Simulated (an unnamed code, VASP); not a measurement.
# Timings for GaAs: PBE, HSE06 and more

The system is a crystal of composition GaAs. A run at the HSE06 level (4 atoms, 6×6×4 k mesh) took 4.1 min in the unnamed code, on 2 threads of an Intel Xeon at 2.5 GHz (Skylake/Cascade Lake).

Cell: 4 atoms, space group P6_3/mmc, edges of 4.250, 4.250 and 5.773 Å, angles of 90°, 90° and 120°, 22.57 Å³ per atom. Single points with forces and stress, computed with the unnamed code. Settings: no spin polarisation. Each one ran with 2 threads of an Intel Xeon at 2.5 GHz (Skylake/Cascade Lake).
- PBE (plane waves to 420 eV with PAW; 12×12×4 mesh; also bands on a path and fields on a grid): 19 s; no gap, pressure 2.4 GPa
- r²SCAN (plane waves to 500 eV with PAW; 12×12×4 mesh; also bands on a path): 30 s; no gap, pressure −0.1 GPa
- HSE06 (plane waves to 420 eV with PAW; 6×6×4 mesh; also fields on a grid): 4.1 min; no gap, pressure 0.4 GPa

No ratio to PBE is drawn for r²SCAN or HSE06, since the runs differ in settings.

Starting cell: 4 atoms, space group P6_3/mmc, edges of 3.761, 3.761 and 6.467 Å, angles of 90°, 90° and 120°, 19.80 Å³ per atom. Relaxation of cell and atoms, computed with VASP 6.6.1. Settings: plane waves to 600 eV with PAW (As, Ga_d); a 12×12×4 k mesh; no spin polarisation; r²SCAN with 1 MPI rank on an Intel Xeon 6975P-C (Granite Rapids). Result: relaxed volume 19.10 Å³/atom, no gap.

The HSE06 run was launched with `dft run input.yaml --threads 2 --pin off --max-ram 2211MiB --backend cpu --events-out ev --progress --plain --runs-dir out`.

Times are wall-clock times, each measured once on a shared host, where other jobs can slow it. The times of the unnamed code are those of a development build of December 2026. The results hold for the settings shown, and need not be converged.
